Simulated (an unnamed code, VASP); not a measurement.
# Timings for Tb: PBE, HSE06 and more

The system is a crystal of composition Tb. A run at the HSE06 level (2 atoms, 5×3×5 k mesh) finished in 99 s in the unnamed code, on 4 threads of an Arm Neoverse V2.

Cell: 2 atoms, space group Im-3m, edges of 3.481, 6.963 and 3.481 Å, angles of 109.5°, 32.48 Å³ per atom. Single points with forces and stress, run with the unnamed code. Settings: plane waves to 420 eV with PAW; no spin polarisation.
- PBE+U (10×5×10 mesh; U = 6.3 eV on Tb): 39 s on 2 threads of an AMD EPYC 7R43 (Zen 3); no gap, pressure 2.1 GPa
- HSE06 (5×3×5 mesh; also fields on a grid): 99 s on 4 threads of an Arm Neoverse V2; no gap, pressure 1.6 GPa

No cost ratio is given, since the runs differ in hardware and settings.

Another cell: 1 atom, space group Im-3m, edges of 3.481 Å, angles of 109.5°, 32.48 Å³ per atom. Single points with populations, computed with VASP 6.6.1. Settings: spin-polarised.
- PBE (plane waves to 500 eV with PAW (Tb); 9×9×9 mesh): no gap, pressure −0.1 GPa, net moment 5.89 μB
- r²SCAN (plane waves to 800 eV with PAW (Tb); 11×11×11 mesh; also fields on a grid): no gap, pressure −0.1 GPa, net moment 6.35 μB

The HSE06 run was launched with `dft run input.yaml --threads 4 --pin off --max-ram 10240MiB --backend cpu --events-out ev --progress --plain --runs-dir out`.

Each time is the wall time of a single run on a host shared with other jobs, which makes it rough. The times of the unnamed code are those of a development build of December 2026. Some runs may not have reached the lowest state. Results belong to these settings; their convergence is not shown here.
